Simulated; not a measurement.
# C3H4OS2 at 9 levels of theory: results, times and hardware

C3H4OS2 (SMILES O=C1SCCS1) has 10 atoms, and is taken here as neutral and with spin multiplicity 1. A run at the MP2/def2-QZVPP level (474 basis functions) took 8.0 s, on 8 threads of an Intel Xeon 6975P-C (Granite Rapids). Every run below took under a minute.

Neighbour distances: C–S 1.78 to 1.80 Å, C–O 1.19 Å, C–C 1.52 Å, C–H 1.09 Å. Single points, computed with an electronic-structure code. Hardware for each run: 8 threads of an Intel Xeon 6975P-C (Granite Rapids).

| Method | Basis | Energy (hartree) | Correlation energy (hartree) | Wall time | Notes |
| --- | --- | --- | --- | --- | --- |
| LDA | def2-TZVPP | −984.11989 | – | 0.55 s |  |
| PBE-D4 | def2-TZVPP | −987.90089 | – | 0.76 s |  |
| r²SCAN-D4 | def2-TZVPP | −988.29913 | – | 1.2 s |  |
| B3LYP-D4 | def2-TZVPP | −988.50018 | – | 1.1 s |  |
| PBE0-D4 | def2-SVP (112 functions) | −987.46919 | – | 0.43 s |  |
| ωB97M-V | def2-TZVPP | −988.33976 | – | 2.5 s |  |
| B2PLYP | def2-TZVPP | −988.04399 | – | 2.1 s | 14 frozen orbitals |
| MP2 | def2-QZVPP (474 functions) | −987.13737 | −1.14726 | 8.0 s | 14 frozen orbitals |
| CCSD(T) | def2-TZVPP | −987.11781 | −1.15857 | 26 s | 14 frozen orbitals |

On like hardware and at like settings, ωB97M-V/def2-TZVPP took about 2.1 times as long as r²SCAN-D4/def2-TZVPP, B2PLYP/def2-TZVPP about 1.7 times and CCSD(T)/def2-TZVPP about 21 times. No ratio to r²SCAN-D4/def2-TZVPP is drawn for PBE0-D4/def2-SVP or MP2/def2-QZVPP, since the runs differ in settings.

The MP2/def2-QZVPP run was launched with `dft run input.yaml --threads 8 --pin off --max-ram 22528MiB --backend cpu --events-out ev --progress --plain --runs-dir out`.

Times are wall-clock times, each measured once on a host shared with other jobs, which makes it rough. The times of the program are those of a development build of December 2026. Unless noted, its times include a search for a lower state from other starts. Results belong to these settings; their convergence is not shown here.
